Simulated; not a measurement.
# How long does CCSD(T) take for CH4F2OSi2?

CH4F2OSi2 (SMILES O=C([SiH3])[SiH](F)F) has 10 atoms, and is taken here as neutral and with spin multiplicity 1. A run at the CCSD(T)/def2-TZVPP level (264 basis functions) needed 5.2 min, on 4 threads of an Arm Neoverse V1.

Neighbour distances: Si–F 1.59 Å, Si–C 1.92 to 1.94 Å, C–O 1.22 Å, Si–H 1.47 to 1.49 Å. Single points, run with an electronic-structure code. Each one ran with 4 threads of an Arm Neoverse V1.

| Method | Basis | Energy (hartree) | Correlation energy (hartree) | HOMO–LUMO gap (eV) | Dipole (D) | Wall time | Notes |
| --- | --- | --- | --- | --- | --- | --- | --- |
| PBE-D4 | def2-TZVPP (264 functions) | −894.05083 | – | 2.02 | 0.82 | 3.3 s | also forces |
| r²SCAN-D4 | def2-TZVPP (264 functions) | −894.47189 | – | 2.39 | 0.88 | 6.5 s | also forces |
| PBE0-D4 | def2-TZVPP (264 functions) | −894.10441 | – | 4.51 | – | 4.7 s |  |
| ωB97M-V | def2-TZVPP (264 functions) | −894.53911 | – | 9.03 | 0.95 | 16 s | also forces |
| ωB97X-V | def2-TZVPP (264 functions) | −894.46806 | – | 9.22 | – | 11 s |  |
| B2PLYP | def2-TZVPP (264 functions) | −894.24159 | – | – | – | 9.0 s | 14 frozen orbitals |
| MP2 | def2-QZVPP (488 functions) | −893.31857 | −1.21230 | – | – | 41 s | 14 frozen orbitals |
| CCSD(T) | def2-TZVPP (264 functions) | −893.26379 | −1.19092 | – | – | 5.2 min | 14 frozen orbitals |

On like hardware and at like settings, r²SCAN-D4/def2-TZVPP took about 2.0 times as long as PBE-D4/def2-TZVPP, and ωB97M-V/def2-TZVPP about 4.7 times. No ratio to PBE-D4/def2-TZVPP is drawn for the other higher levels, since the runs differ in settings.

The CCSD(T)/def2-TZVPP run was launched with `dft run in.yaml --threads 4 --pin off --events-out ev --progress --plain --max-ram 10444MiB`.

Each time is the wall time of a single run on a shared host, where other jobs can slow it. The program was a development build of December 2026, and later builds may differ in speed. Unless noted, its times include a search for a lower state from other starts. Results belong to these settings; their convergence is not shown here.
